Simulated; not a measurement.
# Timings for C3H9OTa: revPBE0 and PBE0

C3H9OTa has 14 atoms, and is taken here with a charge of −1 and with spin multiplicity 2. A run at the PBE0/def2-SVPD level (190 basis functions) finished in 12 s, on 2 threads of a virtual AMD Turin (Zen 5).

Neighbour distances: Ta–O 1.71 Å, Ta–C 2.16 Å, C–H 1.10 to 1.11 Å. Single point, run with an electronic-structure code. Settings: def2-SVPD (190 functions); unrestricted; no search from other starts; core potential. PBE0 took 12 s on 2 threads of a virtual AMD Turin (Zen 5). Result: energy −251.64093 hartree.

Another geometry was used too. Neighbour distances: Ta–O 1.71 Å, Ta–C 2.16 Å, C–H 1.09 to 1.10 Å. Single point with forces, computed with an electronic-structure code. Settings: def2-SVPD (190 functions); unrestricted; core potential. revPBE0 took 53 s on 4 threads of an Arm Neoverse V1. Result: energy −251.80756 hartree.

The PBE0 run was launched with `dft run input.yaml --threads 2 --pin off --max-ram 6090MiB --events-out events.jsonl --progress --plain --runs-dir runs`.

Times are wall-clock times, each measured once on a shared host, where other jobs can slow it. The program was a development build of December 2026, and later builds may differ in speed. Unless noted, its times include a search for a lower state from other starts. Results belong to these settings; their convergence is not shown here.
